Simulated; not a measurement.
# How long does PBE0 take for C2Nb2?

C2Nb2 has 4 atoms, and is taken here with a charge of +1 and with spin multiplicity 2. A run at the PBE0-D4/def2-TZVP level (142 basis functions) finished in 3.3 s, on 4 threads of an Arm Neoverse V1, building on an earlier run. Every run below took under ten seconds.

Neighbour distances: Nb–Nb 2.52 Å, Nb–C 1.91 Å. Single points, computed with an electronic-structure code. Settings: def2-TZVP (142 functions); unrestricted; no search from other starts; core potential; started from an earlier run. Each run used 4 threads of an Arm Neoverse V1.
- PBE-D4: 2.4 s; energy −189.76109 hartree
- r²SCAN-D4: 6.0 s; energy −189.80421 hartree
- PBE0-D4: 3.3 s; energy −189.66180 hartree

No ratio to PBE-D4 is drawn for r²SCAN-D4 or PBE0-D4, because of a start from an earlier run.

The PBE0-D4 run was launched with `dft run in.yaml --threads 4 --pin off --events-out ev --progress --plain --max-ram 3916MiB`.

Times are wall-clock times, each measured once on a host shared with other jobs, which makes it rough. The program was a development build of December 2026, and later builds may differ in speed. The results hold for the settings shown, and need not be converged.
